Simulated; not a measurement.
# The cost of calculations on AlSiH4O

AlSiH4O has 7 atoms, and is taken here as neutral and with spin multiplicity 2. A run at the CCSD(T)/def2-TZVPP level (171 basis functions) took 65 s, on 2 threads of an Arm Neoverse V2.

Neighbour distances: Si–O 1.53 Å, Al–O 1.89 Å, Si–H 1.52 Å, Al–H 1.60 to 1.62 Å. Single points, computed with an electronic-structure code. Settings: def2-TZVPP (171 functions); unrestricted. Each one ran with 2 threads of an Arm Neoverse V2.
- PBE-D4: 6.0 s; energy −609.18603 hartree
- r²SCAN-D4: 11 s; energy −609.46315 hartree
- B3LYP-D4: 5.5 s; energy −609.61334 hartree
- PBE0-D4: 4.7 s; energy −609.22849 hartree
- ωB97M-V: 11 s; energy −609.47885 hartree
- CCSD(T) (11 frozen orbitals): 65 s; energy −608.53367 hartree, correlation energy −0.47704 hartree

No ratio to PBE-D4 is drawn for the higher levels, because of different settings or searches for a lower state.

The CCSD(T) run was launched with `dft run in.yaml --threads 2 --pin off --events-out ev --progress --plain --max-ram 4352MiB`.

Each time is the wall time of a single run on a host shared with other jobs, which makes it rough. The times of the program are those of a development build of December 2026. Unless noted, its times include a search for a lower state from other starts. The results hold for the settings shown, and need not be converged.
